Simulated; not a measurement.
# How long does CCSDT(Q) take for CHN2?

CHN2 has 4 atoms, and is taken here as neutral and with spin multiplicity 4, which need not be its ground state. A run at the CCSDT(Q)/cc-pVDZ level (47 basis functions) took 3.9 min, on 1 thread of an AMD EPYC. Every run below took under five minutes.

Neighbour distances: N–N 1.32 Å, C–N 1.32 Å, N–H 1.03 Å. Single points, run with an electronic-structure code. Settings: cc-pVDZ (47 functions). Each one ran with 1 thread of an AMD EPYC.

| Method | Energy (hartree) | Correlation energy (hartree) | Wall time | Notes |
| --- | --- | --- | --- | --- |
| PBE | −147.79621 | – | 3.7 s | unrestricted |
| revPBE | −147.93782 | – | 3.5 s | unrestricted |
| r²SCAN | −147.89558 | – | 7.5 s | unrestricted |
| HF | −147.18753 | – | 2.6 s | unrestricted |
| B3LYP | −147.96936 | – | 4.4 s | unrestricted |
| PBE0 | −147.80163 | – | 5.5 s | unrestricted |
| ωB97M-V | −147.91965 | – | 13 s | unrestricted |
| B2PLYP | −147.82481 | – | 6.5 s | 3 frozen orbitals; unrestricted |
| MP2 | −147.53164 | −0.36138 | 7.0 s | 3 frozen orbitals; restricted open-shell; no search from other starts; also forces |
| RPA@PBE | −147.75283 | −0.60966 | 7.5 s | 3 frozen orbitals; unrestricted |
| CCSD(T) | −147.58317 | −0.39564 | 14 s | 3 frozen orbitals; unrestricted |
| CCSDT(Q) | −147.58563 | −0.39810 | 3.9 min | 3 frozen orbitals; unrestricted |

No ratio to PBE is drawn for the higher levels, because of different settings or searches for a lower state. CCSDT(Q) lies 2.46 millihartree below CCSD(T). A busy host probably lengthened several of these runs.

The CCSDT(Q) run was launched with `dft run in.yaml --threads 1 --pin off --events-out ev --progress --plain --max-ram 2393MiB`.

Each time is the wall time of a single run on a shared host, where other jobs can slow it. The program was a development build of December 2026, and later builds may differ in speed. Unless noted, its times include a search for a lower state from other starts. The results hold for the settings shown, and need not be converged.
